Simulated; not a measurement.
How long does MP2 take for Si4H2O9?

Si4H2O9 has 15 atoms, and is taken here as neutral and with spin multiplicity 1. A run at the MP2/def2-SVP level (208 basis functions) finished in 13 s, on 6 threads of an Intel Xeon at 2.5 GHz, building on an earlier run. Every run below took under a minute.

Neighbour distances: Si–Si 2.41 Å, Si–O 1.53 to 2.20 Å, O–O 1.48 Å, Si–H 1.48 Å. Single points, run with an electronic-structure code. Settings: no search from other starts. Hardware for each run: 6 threads of an Intel Xeon at 2.5 GHz.

Method     Basis                      Energy (hartree)  Correlation energy (hartree)  HOMO–LUMO gap (eV)  Dipole (D)  Wall time  Notes
PBE-D4     def2-TZVP (439 functions)  −1835.59437       –                             2.32                6.58        16 s       started from an earlier run; also forces
r²SCAN-D4  def2-TZVP (439 functions)  −1836.44129       –                             2.88                –           22 s       started from an earlier run
HF         STO-3G (83 functions)      −1808.21655       –                             14.40               –           1.3 s
BHLYP-D4   def2-TZVP (439 functions)  −1836.52423       –                             8.27                –           36 s       started from an earlier run
PBE0-D4    def2-TZVP (439 functions)  −1835.64761       –                             5.33                –           38 s       started from an earlier run
MP2        def2-SVP (208 functions)   −1831.95241       −2.01795                      –                   –           13 s       29 frozen orbitals; started from an earlier run

No ratio to PBE-D4/def2-TZVP is drawn for the higher levels, since the runs differ in settings.

The MP2/def2-SVP run was launched with:
    dft run in.yaml --threads 6 --pin off --events-out ev --progress --plain --max-ram 7833MiB

Each time is the wall time of a single run on a shared host, where other jobs can slow it. The program was a development build of December 2026, and later builds may differ in speed. Results belong to these settings; their convergence is not shown here.
